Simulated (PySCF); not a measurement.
# What WP04 and PBE0 cost for C11H11ClGe2OSi3

C11H11ClGe2OSi3 (SMILES CO[SiH]1C#[C][GeH2][C]#[C][GeH2][C]#C[SiH2]C#C[SiH](Cl)C#C1) has 29 atoms, and is taken here as neutral and with spin multiplicity 1. A run at the PBE0/6-31G* level (326 basis functions) took 72 s in PySCF, on 1 thread of an Intel Xeon 6975P-C (Granite Rapids). Every run below took under five minutes.

Neighbour distances include: Ge–C 1.90 Å, Si–Cl 2.04 Å, Si–O 1.62 Å, Si–C 1.85 to 1.86 Å. NMR calculation, run with PySCF 2.14.0 (with in-house routines). Settings: 6-31G* (326 functions); density fitting. WP04 took 2.6 min on 1 thread of an Intel Xeon 6975P-C (Granite Rapids). Result: mean C shielding 97.4 ppm, mean H shielding 28.52 ppm, HOMO–LUMO gap 5.64 eV.

The geometry is the same as above. Single point, computed with PySCF 2.14.0 (with in-house routines). Settings: 6-31G* (326 functions); density fitting. PBE0 took 72 s on 1 thread of an Intel Xeon 6975P-C (Granite Rapids). Result: energy −5981.23769 hartree, HOMO–LUMO gap 6.47 eV, dipole 2.40 D.

Each time is the wall time of a single run on a host shared with other jobs, which makes it rough. Results belong to these settings; their convergence is not shown here.
